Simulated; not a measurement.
# C3H3Na at 2 levels of theory: results, times and hardware

C3H3Na (SMILES CC#[C][Na]) has 7 atoms, and is taken here as neutral and with spin multiplicity 3, which need not be its ground state. A run at the PBE0/def2-TZVPD level (173 basis functions) took 2.6 min, on 1 thread of an Intel Xeon Platinum 8488C (Sapphire Rapids). Every run below took under five minutes.

Neighbour distances: Na–C 2.19 Å, C–C 1.23 to 1.46 Å, C–H 1.10 Å. Single point, computed with an electronic-structure code. Settings: def2-TZVPD (173 functions); unrestricted. PBE0 took 2.6 min on 1 thread of an Intel Xeon Platinum 8488C (Sapphire Rapids). Result: energy −277.99470 hartree.

Another geometry was used too. Neighbour distances: Na–C 2.16 Å, C–C 1.21 to 1.46 Å, C–H 1.09 Å. Single point, run with an electronic-structure code. Settings: def2-SVP (72 functions); unrestricted; no search from other starts. r²SCAN-D4 took 13 s on 1 thread of an Intel Xeon Platinum 8488C (Sapphire Rapids). Result: energy −277.94126 hartree.

The PBE0/def2-TZVPD run was launched with `dft run input.yaml --threads 1 --pin off --max-ram 2610MiB --events-out events.jsonl --progress --plain --runs-dir runs`.

Each time is the wall time of a single run on a host shared with other jobs, which makes it rough. The times of the program are those of a development build of December 2026. Unless noted, its times include a search for a lower state from other starts. Results belong to these settings; their convergence is not shown here.
